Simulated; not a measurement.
# What PBE and PBE0 cost for Ti3Si

Ti3Si has 4 atoms, and is taken here as neutral and with spin multiplicity 1. A run at the PBE0-D4/def2-TZVP level (172 basis functions) finished in 19 s, on 4 threads of an Arm Neoverse V1. Every run below took under a minute.

Neighbour distances: Ti–Ti 2.44 to 2.86 Å, Ti–Si 2.47 to 2.51 Å. Single points, computed with an electronic-structure code. Settings: def2-TZVP (172 functions); no search from other starts. Hardware for each run: 4 threads of an Arm Neoverse V1.

| Method | Energy (hartree) | HOMO–LUMO gap (eV) | Wall time | Notes |
| --- | --- | --- | --- | --- |
| PBE-D4 | −2836.93623 | – | 4.7 s | started from an earlier run |
| r²SCAN-D4 | −2837.56230 | 0.20 | 11 s | started from an earlier run |
| PBE0-D4 | −2836.91482 | 1.78 | 19 s |  |

No ratio to PBE-D4 is drawn for r²SCAN-D4 or PBE0-D4, because of different settings or a start from an earlier run.

The PBE0-D4 run was launched with `dft run in.yaml --threads 4 --pin off --events-out ev --progress --plain --max-ram 4787MiB`.

Each time is the wall time of a single run on a shared host, where other jobs can slow it. The times of the program are those of a development build of December 2026. Results belong to these settings; their convergence is not shown here.
